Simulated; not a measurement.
# CHGeSi: results and run times by method

CHGeSi has 4 atoms, and is taken here as neutral and with spin multiplicity 2. A run at the CCSDT(Q)/cc-pVDZ level (64 basis functions) needed 6.6 min, on 1 thread of an Intel Xeon at 2.5 GHz. Every run below took under ten minutes.

Neighbour distances: Ge–C 1.79 Å, Si–C 1.69 Å, Ge–H 1.57 Å. Single points, computed with an electronic-structure code. Each one ran with 1 thread of an Intel Xeon at 2.5 GHz.

| Method | Basis | Energy (hartree) | Correlation energy (hartree) | Wall time | Notes |
| --- | --- | --- | --- | --- | --- |
| PBE | cc-pVDZ (64 functions) | −2404.52035 | – | 8.0 s | unrestricted |
| revPBE | cc-pVDZ (64 functions) | −2404.80676 | – | 7.5 s | unrestricted |
| r²SCAN | cc-pVDZ (64 functions) | −2404.96474 | – | 17 s | unrestricted |
| HF | cc-pVDZ (64 functions) | −2402.57212 | – | 44 s | unrestricted |
| B3LYP | cc-pVDZ (64 functions) | −2405.09422 | – | 13 s | unrestricted |
| PBE0 | cc-pVDZ (64 functions) | −2404.59229 | – | 13 s | unrestricted |
| ωB97M-V | cc-pVDZ (64 functions) | −2404.87870 | – | 37 s | unrestricted |
| B2PLYP | cc-pVDZ (64 functions) | −2404.44549 | – | 30 s | 20 frozen orbitals; unrestricted |
| MP2 | STO-3G (33 functions) | −2375.27700 | −0.14314 | 20 s | 15 frozen orbitals; restricted open-shell |
| RPA@PBE | cc-pVDZ (64 functions) | −2403.02697 | −0.49684 | 15 s | 20 frozen orbitals; unrestricted |
| CCSD(T) | cc-pVDZ (64 functions) | −2402.89748 | −0.32975 | 86 s | 20 frozen orbitals; restricted open-shell |
| CCSDT(Q) | cc-pVDZ (64 functions) | −2402.90260 | −0.33486 | 6.6 min | 20 frozen orbitals; restricted open-shell |

No ratio to PBE/cc-pVDZ is drawn for the higher levels, because of different settings or searches for a lower state. CCSDT(Q)/cc-pVDZ lies 5.12 millihartree below CCSD(T)/cc-pVDZ. The T1 diagnostic reaches 0.090, so coupled cluster is less dependable here than usual. A busy host probably lengthened several of these runs.

The CCSDT(Q)/cc-pVDZ run was launched with `dft run in.yaml --threads 1 --pin off --events-out ev --progress --plain --max-ram 2393MiB`.

Each time is the wall time of a single run on a host shared with other jobs, which makes it rough. The times of the program are those of a development build of December 2026. Unless noted, its times include a search for a lower state from other starts. The results hold for the settings shown, and need not be converged.
